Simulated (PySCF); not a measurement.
How long does ωB97X take for C4H7O?

C4H7O (SMILES C=[C-]COC) has 12 atoms, and is taken here with a charge of −1 and with spin multiplicity 1. A run at the ωB97X-D3(BJ)/ma-def2-TZVP level (217 basis functions) finished in 12 s in PySCF, on 1 thread of an Intel Xeon Platinum 8559C (Emerald Rapids). Every run below took under a minute.

Neighbour distances: C–O 1.39 to 1.44 Å, C–C 1.35 to 1.49 Å, C–H 1.10 to 1.12 Å. Single points, computed with PySCF 2.14.0 (with in-house routines). Settings: density fitting. Hardware for each run: 1 thread of an Intel Xeon Platinum 8559C (Emerald Rapids).

Method        Basis                         Energy (hartree)  HOMO–LUMO gap (eV)  Wall time  Notes
PBE0-D3(BJ)   def2-SV(P) (84 functions)     −231.38534        5.81                2.4 s      continuum solvent, dichloromethane
ωB97X-D3(BJ)  ma-def2-TZVP (217 functions)  −232.05072        8.43                12 s       continuum solvent, water

No ratio is drawn from the two times, since the runs differ in settings.

Times are wall-clock times, each measured once on a host shared with other jobs, which makes it rough. The results hold for the settings shown, and need not be converged.
